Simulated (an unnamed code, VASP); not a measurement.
# TiSi2: results and run times by method

The system is a crystal of composition TiSi2. A run at the HSE06 level (6 atoms, 6×6×6 k mesh) took 3.7 min in the unnamed code, on one NVIDIA H100 GPU and 2 threads of an AMD EPYC 7R13 (Zen 3).

Cell: 6 atoms, space group Cmcm, edges of 6.986, 6.986 and 3.565 Å, angles of 90°, 90° and 150.7°, 14.18 Å³ per atom. Single points with forces and stress, run with the unnamed code. Settings: a 6×6×6 k mesh; no spin polarisation.
- PBE (plane waves to 420 eV with PAW): 6.0 s on 1 thread of an Arm Neoverse V1; no gap, pressure 1.9 GPa, largest force 0.219 eV/Å
- r²SCAN (plane waves to 500 eV with PAW (an earlier set)): 2.2 s on 4 threads of an AMD EPYC 9R45 (Zen 5); no gap, pressure 0.0 GPa, largest force 0.053 eV/Å
- HSE06 (plane waves to 420 eV with PAW; also bands on a path): 3.7 min on one NVIDIA H100 GPU and 2 threads of an AMD EPYC 7R13 (Zen 3); no gap, pressure −1.5 GPa, largest force 0.195 eV/Å
- PBE0 (plane waves to 420 eV with PAW; also fields on a grid): 73 s on one NVIDIA H100 GPU and 2 threads of an AMD EPYC 7R13 (Zen 3); no gap, pressure −2.1 GPa, largest force 0.205 eV/Å

No ratio to PBE is drawn for r²SCAN, HSE06 or PBE0, since the runs differ in hardware and settings.

The starting cell is the same as above. Relaxations of cell and atoms, run with VASP 6.6.1. Settings: a 10×10×10 k mesh; no spin polarisation. Each run used 1 MPI rank on an Intel Xeon.
- PBE (plane waves to 600 eV with PAW (Si, Ti_sv)): relaxed volume 14.35 Å³/atom, no gap
- r²SCAN (plane waves to 550 eV with PAW (Si, Ti_sv)): relaxed volume 14.20 Å³/atom, no gap

Each step of the r²SCAN (VASP) run was launched with `mpirun -np 1 vasp_std > vasp.out`.

Times are wall-clock times, each measured once on a host shared with other jobs, which makes it rough. Other jobs may have used the GPU too. The times of the unnamed code are those of a development build of December 2026. The results hold for the settings shown, and need not be converged.
